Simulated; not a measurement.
# What r²SCAN and CCSD(T) cost for SiSbH2F

SiSbH2F (SMILES F[Si][SbH2]) has 5 atoms, and is taken here as neutral and with spin multiplicity 1. A run at the CCSD(T)/def2-TZVPP level (151 basis functions) finished in 53 s, on 1 thread of an Intel Xeon Platinum 8259CL (Cascade Lake). Every run below took under a minute.

Neighbour distances: Si–Sb 2.58 Å, Si–F 1.66 Å, Sb–H 1.71 Å. Single points, run with an electronic-structure code. Hardware for each run: 1 thread of an Intel Xeon Platinum 8259CL (Cascade Lake).
- r²SCAN-D4 (def2-SVP, 68 functions; no search from other starts; core potential): 1.5 s; energy −630.62967 hartree, HOMO–LUMO gap 1.86 eV
- HF (STO-3G, 43 functions): 0.60 s; energy −6636.13653 hartree

No cost ratio is given, since the runs differ in settings.

Another geometry was used too. Neighbour distances: Si–Sb 2.65 Å, Si–F 1.64 Å, Sb–H 1.72 Å. Single point, run with an electronic-structure code. Settings: def2-TZVPP (151 functions); core potential. CCSD(T) (10 frozen orbitals) took 53 s on 1 thread of an Intel Xeon Platinum 8259CL (Cascade Lake). Result: energy −629.59683 hartree, correlation energy −0.74169 hartree.

The CCSD(T)/def2-TZVPP run was launched with `dft run input.yaml --threads 1 --pin off --max-ram 2610MiB --events-out events.jsonl --progress --plain --runs-dir runs`.

Times are wall-clock times, each measured once on a shared host, where other jobs can slow it. The program was a development build of December 2026, and later builds may differ in speed. Unless noted, its times include a search for a lower state from other starts. The results hold for the settings shown, and need not be converged.
